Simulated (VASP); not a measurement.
# BC5 at 2 levels of theory: results, times and hardware

The system is a crystal of composition BC5. A relaxation of cell and atoms at the r²SCAN level (6 atoms, 9×9×4 k mesh) took 3.0 min in VASP, with 1 MPI rank on an Intel Xeon 6975P-C (Granite Rapids). Every run below took under five minutes.

Starting cell: 6 atoms, space group P3m1, edges of 2.552, 2.552 and 6.400 Å, angles of 90°, 90° and 120°, 6.01 Å³ per atom. Relaxations of cell and atoms, computed with VASP 6.6.1. Settings: plane waves to 600 eV with PAW (B, C); no spin polarisation.
- PBE (10×10×4 mesh): 74 s with 1 MPI rank on an AMD EPYC (Zen 3); relaxed volume 6.01 Å³/atom, no gap
- r²SCAN (9×9×4 mesh): 3.0 min with 1 MPI rank on an Intel Xeon 6975P-C (Granite Rapids); relaxed volume 5.96 Å³/atom, no gap

No ratio is drawn from the two times, since the runs differ in hardware and settings. The time of r²SCAN includes a first step with PBE, which took 10 s.

Each step of the r²SCAN run was launched with `mpirun -np 1 vasp_std > vasp.out`.

Times are wall-clock times, each measured once on a host shared with other jobs, which makes it rough. The results hold for the settings shown, and need not be converged.
